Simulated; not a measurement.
# How long does r²SCAN take for Mg3BeTe4?

The system is a crystal of composition Mg3BeTe4. A run at the r²SCAN level (16 atoms, 4×4×4 k mesh) took 2.2 min, on 1 thread of an Intel Xeon 6975P-C (Granite Rapids). Every run below took under five minutes.

Cell: 16 atoms, space group Pmn2_1, edges of 8.904, 7.702 and 7.276 Å, angles of 90°, 31.19 Å³ per atom. Single points, computed with an electronic-structure code. Settings: a 4×4×4 k mesh; no spin polarisation. Hardware for each run: 1 thread of an Intel Xeon 6975P-C (Granite Rapids).
- PBE (plane waves to 420 eV with PAW; started from an earlier run; also analysis of states): 2.9 min; gap 2.44 eV
- r²SCAN (plane waves to 500 eV with PAW; also forces and stress): 2.2 min; gap 3.07 eV, pressure −0.6 GPa, largest force 0.096 eV/Å

No ratio is drawn from the two times, since the runs differ in settings.

The r²SCAN run was launched with `dft run input.yaml --threads 1 --pin off --max-ram 2560MiB --backend cpu --events-out ev --progress --plain --runs-dir out`.

Times are wall-clock times, each measured once on a host shared with other jobs, which makes it rough. The times of the program are those of a development build of December 2026. Gaps are read on the k mesh, which can miss the band edges. The results hold for the settings shown, and need not be converged.
